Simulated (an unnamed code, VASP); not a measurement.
What r²SCAN cost for Hf2C

The system is a crystal of composition Hf2C. A relaxation of cell and atoms at the r²SCAN level (3 atoms, 6×6×4 k mesh) took 12 min in VASP, with 1 MPI rank on an AMD EPYC 7R13 (Zen 3).

Starting cell: 3 atoms, space group P-3m1, edges of 3.161, 3.161 and 5.023 Å, angles of 90°, 90° and 120°, 14.49 Å³ per atom. Relaxation of cell and atoms, computed with VASP 6.6.1. Settings: plane waves to 600 eV with PAW (C, Hf_pv); a 6×6×4 k mesh; no spin polarisation. r²SCAN took 12 min with 1 MPI rank on an AMD EPYC 7R13 (Zen 3). Result: relaxed volume 16.40 Å³/atom, no gap.

The time of r²SCAN includes a first step with PBE, which took 24 s. A busy host probably lengthened the run of r²SCAN.

Starting cell: 3 atoms, space group P-3m1, edges of 3.146, 3.146 and 5.001 Å, angles of 90°, 90° and 120°, 14.29 Å³ per atom. Relaxation of cell and atoms, run with the unnamed code. Settings: plane waves to 420 eV with PAW; a 6×6×4 k mesh; no spin polarisation; PBEsol. Result: relaxed volume 16.09 Å³/atom, no gap.

Each step of the r²SCAN run was launched with:
    mpirun -np 1 vasp_std > vasp.out

Times are wall-clock times, each measured once on a shared host, where other jobs can slow it. The unnamed code was a development build of December 2026. Results belong to these settings; their convergence is not shown here.
